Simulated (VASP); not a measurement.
What PBE and r²SCAN cost for Hf7Cl

The system is a crystal of composition Hf7Cl. A run at the r²SCAN level (8 atoms, 6×6×8 k mesh) took 19 min in VASP, with 1 MPI rank on an Intel Xeon.

Cell: 8 atoms, space group P4/mmm, edges of 6.481, 6.481 and 4.235 Å, angles of 90°, 22.23 Å³ per atom. Single points with forces and stress, run with VASP 6.6.1. Settings: a 6×6×8 k mesh; no spin polarisation.

Method  Basis                    Gap (eV)  Pressure (GPa)  Largest force (eV/Å)  Wall time  Hardware
PBE     PAW (Cl, Hf_pv), 500 eV  none      −0.4            0.027                 4.6 min    1 MPI rank, AMD EPYC (Zen 5)
r²SCAN  PAW (Cl, Hf_pv), 550 eV  none      −1.6            0.134                 19 min     1 MPI rank, Intel Xeon

No cost ratio is given, since the runs differ in hardware and settings. The time of r²SCAN includes a first step with PBE, which took 6.2 min.

Each step of the r²SCAN run was launched with:
    mpirun -np 1 vasp_std > vasp.out

Times are wall-clock times, each measured once on a host shared with other jobs, which makes it rough. The results hold for the settings shown, and need not be converged.
